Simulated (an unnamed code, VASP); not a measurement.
# The cost of calculations on Zn8NO6

The system is a supercell of composition Zn8NO6 with a charge of +1 per cell. A relaxation of the atoms at the r²SCAN level (15 atoms, 2×2×2 k mesh) finished in 99 s in the unnamed code, on 2 threads of an Arm Neoverse V2.

Starting cell: 15 atoms, edges of 6.475, 5.607 and 5.222 Å, angles of 90°, 12.64 Å³ per atom. Relaxation of the atoms, computed with the unnamed code. Further output: fields on a grid. Settings: plane waves to 500 eV with PAW (an earlier set); a 2×2×2 k mesh; no spin polarisation. r²SCAN took 99 s on 2 threads of an Arm Neoverse V2. Result: gap 0.08 eV.

Another structure of this composition: 15 atoms, edges of 6.499, 5.628 and 5.204 Å, angles of 90°, 12.69 Å³ per atom. Single point with forces and stress, computed with VASP 6.6.1. Settings: plane waves to 520 eV with PAW (N, O, Zn); a 2×2×2 k mesh; no spin polarisation; PBE-D3(BJ). Result: largest force 0.042 eV/Å.

The r²SCAN run was launched with `dft run input.yaml --threads 2 --pin off --max-ram 5120MiB --backend cpu --events-out ev --progress --plain --runs-dir out`.

Each time is the wall time of a single run on a host shared with other jobs, which makes it rough. The times of the unnamed code are those of a development build of December 2026. Gaps lie between the cell's highest filled and lowest empty level on the k mesh. Results belong to these settings; their convergence is not shown here.
